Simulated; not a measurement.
# C4H9O2P: results and run times by method

C4H9O2P (SMILES O=[PH]1CCOCC1) has 16 atoms, and is taken here as neutral and with spin multiplicity 1. A run at the r²SCAN-D4/def2-SVP level (147 basis functions) needed 2.1 s, on 4 threads of an Arm Neoverse V1. Every run below took under ten seconds.

Neighbour distances include: P–O 1.46 Å, C–P 1.83 Å, C–O 1.41 Å, C–C 1.53 Å. Single points, computed with an electronic-structure code. Each one ran with 4 threads of an Arm Neoverse V1.

| Method | Basis | Energy (hartree) | Wall time | Notes |
| --- | --- | --- | --- | --- |
| r²SCAN-D4 | def2-SVP (147 functions) | −649.11264 | 2.1 s | no search from other starts |
| HF | STO-3G (48 functions) | −639.36547 | 0.20 s |  |

No cost ratio is given, since the runs differ in settings.

The r²SCAN-D4/def2-SVP run was launched with `dft run input.yaml --threads 4 --pin off --max-ram 7830MiB --events-out events.jsonl --progress --plain --runs-dir runs`.

Each time is the wall time of a single run on a host shared with other jobs, which makes it rough. The program was a development build of December 2026, and later builds may differ in speed. Unless noted, its times include a search for a lower state from other starts. Results belong to these settings; their convergence is not shown here.
